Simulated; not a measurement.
# CH5GeNZn at 2 levels of theory: results, times and hardware

CH5GeNZn (SMILES [CH]1=[NH+][ZnH-][GeH2]1) has 9 atoms, and is taken here as neutral and with spin multiplicity 1. A run at the r²SCAN-D4/def2-SVP level (116 basis functions) needed 1.5 s, on 2 threads of an Intel Xeon 6975P-C (Granite Rapids). Every run below took under ten seconds.

Neighbour distances include: Zn–Ge 2.42 Å, Ge–C 2.00 Å, Zn–N 2.10 Å, C–N 1.27 Å. Single points, run with an electronic-structure code. Hardware for each run: 2 threads of an Intel Xeon 6975P-C (Granite Rapids).

| Method | Basis | Energy (hartree) | HOMO–LUMO gap (eV) | Wall time | Notes |
| --- | --- | --- | --- | --- | --- |
| r²SCAN-D4 | def2-SVP (116 functions) | −3951.56076 | 3.77 | 1.5 s | no search from other starts |
| HF | STO-3G (51 functions) | −3902.96959 | – | 3.0 s |  |

No cost ratio is given, since the runs differ in settings.

The r²SCAN-D4/def2-SVP run was launched with `dft run input.yaml --threads 2 --pin off --max-ram 4350MiB --events-out events.jsonl --progress --plain --runs-dir runs`.

Times are wall-clock times, each measured once on a shared host, where other jobs can slow it. The program was a development build of December 2026, and later builds may differ in speed. Unless noted, its times include a search for a lower state from other starts. The results hold for the settings shown, and need not be converged.
